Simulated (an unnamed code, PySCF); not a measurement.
# Timings for C5H5NO: r²SCAN, CCSD(T) and more

C5H5NO (SMILES O=Cn1cccc1) has 12 atoms, and is taken here as neutral and with spin multiplicity 1. A run at the CCSD(T)/def2-SVP level (123 basis functions) took 46 s in the unnamed code, on 2 threads of an Intel Xeon at 2.5 GHz (Skylake/Cascade Lake).

Neighbour distances: C–O 1.20 Å, C–N 1.38 to 1.39 Å, C–C 1.37 to 1.43 Å, C–H 1.09 to 1.11 Å. Single points, computed with the unnamed code. Each run used 2 threads of an Intel Xeon at 2.5 GHz (Skylake/Cascade Lake).

| Method | Basis | Energy (hartree) | Correlation energy (hartree) | Wall time | Notes |
| --- | --- | --- | --- | --- | --- |
| MP2 | def2-TZVPP (287 functions) | −322.88764 | −1.21602 | 28 s | 7 frozen orbitals |
| CCSD(T) | def2-SVP (123 functions) | −322.37531 | −1.06689 | 46 s | 7 frozen orbitals |

No cost ratio is given, since the runs differ in settings.

Another geometry was used too. Neighbour distances: C–O 1.19 Å, C–N 1.39 to 1.42 Å, C–C 1.32 to 1.45 Å, C–H 1.04 to 1.11 Å. The geometry need not be a minimum. NMR calculation, computed with PySCF 2.14.0 (with in-house routines). Settings: pcSseg-1 (144 functions); density fitting; PBE0. Result: mean C shielding 55.0 ppm, mean H shielding 24.41 ppm, HOMO–LUMO gap 5.94 eV.

Another geometry was used too. Neighbour distances: C–O 1.20 Å, C–N 1.37 to 1.38 Å, C–C 1.36 to 1.43 Å, C–H 1.07 to 1.11 Å. Single point, computed with the unnamed code. Settings: def2-SVP (123 functions); no search from other starts. r²SCAN-D4 took 3.6 s on 2 threads of an Intel Xeon at 2.5 GHz (Skylake/Cascade Lake). Result: energy −323.08702 hartree, HOMO–LUMO gap 4.03 eV.

The CCSD(T)/def2-SVP run was launched with `dft run input.yaml --threads 2 --pin off --max-ram 5220MiB --events-out events.jsonl --progress --plain --runs-dir runs`.

Each time is the wall time of a single run on a shared host, where other jobs can slow it. The times of the unnamed code are those of a development build of December 2026. Unless noted, its times include a search for a lower state from other starts. The results hold for the settings shown, and need not be converged.
